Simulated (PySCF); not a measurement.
# What PBE and PBE0 cost for C6H7FO2

C6H7FO2 (SMILES C=CC(C(=O)O)=C(C)F) has 16 atoms, and is taken here as neutral and with spin multiplicity 1. A TDDFT calculation at the PBE0/def2-SVPD level (245 basis functions) finished in 45 s in PySCF, on 1 thread of an Arm Neoverse V1. Every run below took under five minutes.

Neighbour distances include: C–F 1.35 Å, C–O 1.20 to 1.34 Å, C–C 1.33 to 1.48 Å, O–H 0.97 Å. TDDFT calculations with polarisability, run with PySCF 2.14.0 (with in-house routines). Settings: def2-SVPD (245 functions); density fitting. Each run used 1 thread of an Arm Neoverse V1.
- PBE (1 singlet): 81 s; lowest singlet excitation 4.35 eV, HOMO–LUMO gap 3.60 eV
- PBE0 (6 singlets and 2 triplets): 45 s; lowest singlet excitation 4.99 eV, HOMO–LUMO gap 5.53 eV
- ωB97X-D (3 singlets): 43 s; lowest singlet excitation 5.27 eV, HOMO–LUMO gap 9.03 eV

No ratio to PBE is drawn for PBE0 or ωB97X-D, since the runs differ in settings.

Times are wall-clock times, each measured once on a host shared with other jobs, which makes it rough. Results belong to these settings; their convergence is not shown here.
